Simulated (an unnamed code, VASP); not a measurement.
# How long does HSE06 take for Pb4S4?

The system is a slab of composition Pb4S4. A run at the HSE06 level (8 atoms, 4×4×1 k mesh) needed 2.6 h in VASP, with 1 MPI rank on an Intel Xeon (Emerald Rapids).

Cell: 8 atoms, edges of 4.172, 4.172 and 21.850 Å, angles of 90°. Single points with forces, stress and fields on a grid, computed with VASP 6.6.1. Settings: plane waves to 400 eV with PAW (Pb_d, S); no spin polarisation.

| Method | k mesh | Gap (eV) | Largest force (eV/Å) | Wall time | Hardware |
| --- | --- | --- | --- | --- | --- |
| PBEsol | 6×6×1 | 1.47 | 0.012 | 5.3 min | 1 MPI rank, AMD EPYC (Zen 5) |
| HSE06 | 4×4×1 | 2.03 | 0.163 | 2.6 h | 1 MPI rank, Intel Xeon (Emerald Rapids) |

No ratio is drawn from the two times, since the runs differ in hardware and settings. The time of HSE06 includes a first step with PBE, which took 3.5 min.

The cell is the same as above. Single point with forces, populations and analysis of states, run with the unnamed code. Settings: plane waves to 420 eV with PAW; a 4×4×1 k mesh; no spin polarisation. HSE06 result: gap 2.03 eV, largest force 0.167 eV/Å.

Each step of the HSE06 (VASP) run was launched with `mpirun -np 1 vasp_std > vasp.out`.

Times are wall-clock times, each measured once on a shared host, where other jobs can slow it. Gaps lie between the cell's highest filled and lowest empty level on the k mesh. The results hold for the settings shown, and need not be converged.
